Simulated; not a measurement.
What r²SCAN and CCSD(T) cost for C2H11BO2Si

C2H11BO2Si (SMILES C[OH+][BH-](C)O[SiH3]) has 17 atoms, and is taken here as neutral and with spin multiplicity 1. A run at the CCSD(T)/def2-SVP level (143 basis functions) needed 82 s, on 2 threads of an Arm Neoverse N1. Every run below took under five minutes.

Neighbour distances include: Si–O 1.65 Å, C–O 1.42 Å, B–O 1.43 to 1.71 Å, B–C 1.59 Å. Single points, computed with an electronic-structure code. Hardware for each run: 2 threads of an Arm Neoverse N1.

Method   Basis                       Energy (hartree)  Correlation energy (hartree)  Wall time  Notes
MP2      def2-TZVPP (351 functions)  −546.76027        −1.08582                      26 s       10 frozen orbitals
CCSD(T)  def2-SVP (143 functions)    −546.23279        −0.96440                      82 s       10 frozen orbitals

No ratio is drawn from the two times, since the runs differ in settings.

Another geometry was used too. Neighbour distances include: Si–O 1.59 Å, C–O 1.42 Å, B–O 1.38 to 1.84 Å, B–C 1.61 Å. Single point, computed with an electronic-structure code. Settings: def2-SVP (143 functions); no search from other starts. r²SCAN-D4 took 5.7 s on 2 threads of an Arm Neoverse N1. Result: energy −547.22110 hartree, HOMO–LUMO gap 6.49 eV.

The CCSD(T)/def2-SVP run was launched with:
    dft run input.yaml --threads 2 --pin off --max-ram 6090MiB --events-out events.jsonl --progress --plain --runs-dir runs

Each time is the wall time of a single run on a host shared with other jobs, which makes it rough. The program was a development build of December 2026, and later builds may differ in speed. Unless noted, its times include a search for a lower state from other starts. Results belong to these settings; their convergence is not shown here.
